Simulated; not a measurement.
VNH3O2F: results and run times by method

VNH3O2F (SMILES [NH2][V](=[O])([OH])[F]) has 8 atoms, and is taken here as neutral and with spin multiplicity 1. A geometry optimisation at the PBE0-D4/def2-TZVP level (187 basis functions) needed 2.6 min, on 1 thread of an Arm Neoverse N1. Every run below took under five minutes.

Neighbour distances at the start include: V–F 1.75 Å, V–O 1.57 to 1.77 Å, V–N 1.82 Å, O–H 0.98 Å. Geometry optimisations, run with an electronic-structure code. Settings: def2-TZVP (187 functions).

Method   Energy (hartree)  Dipole (D)  Wall time  Hardware
HF       −1248.40235       3.06        70 s       1 thread, AMD EPYC 7R13 (Zen 3)
PBE0-D4  −1250.62885       3.02        2.6 min    1 thread, Arm Neoverse N1

No cost ratio is given, since the runs differ in hardware.

The PBE0-D4 run was launched with:
    dft run input.yaml --threads 1 --pin off --max-ram 2560MiB --backend cpu --events-out ev --progress --plain --runs-dir out

Each time is the wall time of a single run on a shared host, where other jobs can slow it. The times of the program are those of a development build of December 2026. Unless noted, its times include a search for a lower state from other starts. The results hold for the settings shown, and need not be converged.
